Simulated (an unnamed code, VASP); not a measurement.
# The cost of calculations on Li2IF

The system is a crystal of composition Li2IF. A run at the G₀W₀@PBE level (4 atoms, 4×4×4 k mesh) finished in 9.7 min in the unnamed code, on 2 threads of an Arm Neoverse V1.

Cell: 4 atoms, space group P4/mmm, edges of 3.888, 3.888 and 5.178 Å, angles of 90°, 19.57 Å³ per atom. Single points, run with the unnamed code. Settings: no spin polarisation.

| Method | Basis | k mesh | Gap (eV) | Pressure (GPa) | Correlation energy (eV/atom) | Wall time | Hardware | Notes |
| --- | --- | --- | --- | --- | --- | --- | --- | --- |
| PBE | PAW, 420 eV | 4×4×4 | 4.24 | 0.5 | – | 1.4 s | 4 threads, Arm Neoverse N1 | also forces, stress and fields on a grid |
| r²SCAN | PAW, 500 eV | 6×6×4 | 4.81 | 0.0 | – | 3.3 s | 2 threads, Arm Neoverse V2 | also forces and stress |
| HSE06 | PAW, 420 eV | 4×4×4 | 5.28 | 0.0 | – | 40 s | 2 threads, Arm Neoverse V2 | also forces, stress, bands on a path and fields on a grid |
| PBE0 | PAW, 420 eV | 4×4×4 | 5.98 | 0.0 | – | 40 s | 2 threads, Arm Neoverse V2 | also forces, stress and bands on a path |
| RPA@PBE | norm-conserving potentials, 1320 eV | 4×4×2 | – | – | −6.444 | 4.1 min | 1 × NVIDIA H100 + 2 threads, AMD EPYC 7R13 (Zen 3) | response to 230 eV, extrapolated |
| G₀W₀@HSE06 | PAW, 420 eV | 4×4×4 | 6.96 | – | – | 5.9 min | 2 threads, Arm Neoverse V1 | 294 empty bands; screening to 140 eV; contour deformation |
| G₀W₀@LDA | PAW, 420 eV | 4×4×4 | 6.24 | – | – | 2.4 min | 2 threads, Arm Neoverse V1 | 294 empty bands; screening to 140 eV; contour deformation |
| G₀W₀@PBE | PAW, 420 eV | 4×4×4 | 6.51 | – | – | 9.7 min | 2 threads, Arm Neoverse V1 | 540 empty bands; screening to 210 eV; contour deformation |

No ratio to PBE is drawn for the higher levels, since the runs differ in hardware and settings. From PBE to HSE06 the gap goes from 4.24 to 5.28 eV. The 6.96 eV of G₀W₀@HSE06 is a quasiparticle gap; its starting point has 5.28 eV.

The cell is the same as above. Single points, computed with VASP 6.6.1. Settings: a 4×4×4 k mesh; no spin polarisation.

| Method | Basis | Gap (eV) | Pressure (GPa) | Hardware | Notes |
| --- | --- | --- | --- | --- | --- |
| PBE | PAW (F, I, Li_sv), 750 eV | 4.23 | 0.4 | 1 MPI rank, AMD EPYC (Zen 5) | also forces, stress and fields on a grid |
| r²SCAN | PAW (F, I, Li_sv), 830 eV | 4.75 | −0.2 | 1 MPI rank, AMD EPYC (Zen 5) | also forces and stress |
| PBE0 | PAW (F, I, Li_sv), 650 eV | 6.00 | −0.3 | 1 MPI rank, Intel Xeon | also forces and stress |
| G₀W₀@PBE | PAW (F_GW, I_GW, Li_GW), 500 eV | 6.46 | – | 1 MPI rank, AMD EPYC (Zen 5) | 302 bands; screening to 140 eV; PRECFOCK = Fast |

The 6.46 eV of G₀W₀@PBE is a quasiparticle gap; its starting point has 4.24 eV.

Starting cell: 4 atoms, space group P4/mmm, edges of 3.905, 3.905 and 5.207 Å, angles of 90°, 19.85 Å³ per atom. Relaxation of cell and atoms, computed with VASP 6.6.1. Settings: plane waves to 830 eV with PAW (F, I, Li_sv); a 6×6×4 k mesh; no spin polarisation. r²SCAN result: relaxed volume 19.40 Å³/atom, gap 4.74 eV.

The G₀W₀@PBE (unnamed code) run was launched with `dft run input.yaml --threads 2 --pin off --max-ram 3686MiB --backend cpu --events-out ev --progress --plain --runs-dir out`.

Each time is the wall time of a single run on a host shared with other jobs, which makes it rough. Other jobs may have used the GPU too. The times of the unnamed code are those of a development build of December 2026. Gaps are read on the k mesh, which can miss the band edges. The results hold for the settings shown, and need not be converged.
